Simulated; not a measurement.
What PBE and BHLYP cost for CH6GeO

CH6GeO has 9 atoms, and is taken here as neutral and with spin multiplicity 1. A geometry optimisation at the BHLYP-D4/def2-SVP level (90 basis functions) finished in 24 s, on 2 threads of an Arm Neoverse V1. Every run below took under a minute.

Neighbour distances at the start: Ge–C 1.99 Å, Ge–H 1.59 Å, O–H 0.96 to 0.98 Å, C–H 1.09 to 1.10 Å. No bond of normal length joins CH4Ge and H2O, which come within 2.76 Å. Geometry optimisation, run with an electronic-structure code. Settings: def2-SVP (90 functions). BHLYP-D4 took 24 s on 2 threads of an Arm Neoverse V1. Result: energy −2193.47846 hartree, dipole 3.69 D.

Neighbour distances at the start: Ge–C 2.01 Å, Ge–H 1.61 Å, O–H 0.98 to 0.99 Å, C–H 1.11 to 1.12 Å. No bond of normal length joins CH4Ge and H2O, which come within 2.75 Å. Geometry optimisation, computed with an electronic-structure code. Settings: def2-SVP (90 functions). PBE took 13 s on 2 threads of an Arm Neoverse V2. Result: energy −2193.10171 hartree, dipole 3.32 D.

The BHLYP-D4 run was launched with:
    dft run input.yaml --threads 2 --pin off --max-ram 3072MiB --backend cpu --events-out ev --progress --plain --runs-dir out

Each time is the wall time of a single run on a shared host, where other jobs can slow it. The times of the program are those of a development build of December 2026. Unless noted, its times include a search for a lower state from other starts. Results belong to these settings; their convergence is not shown here.
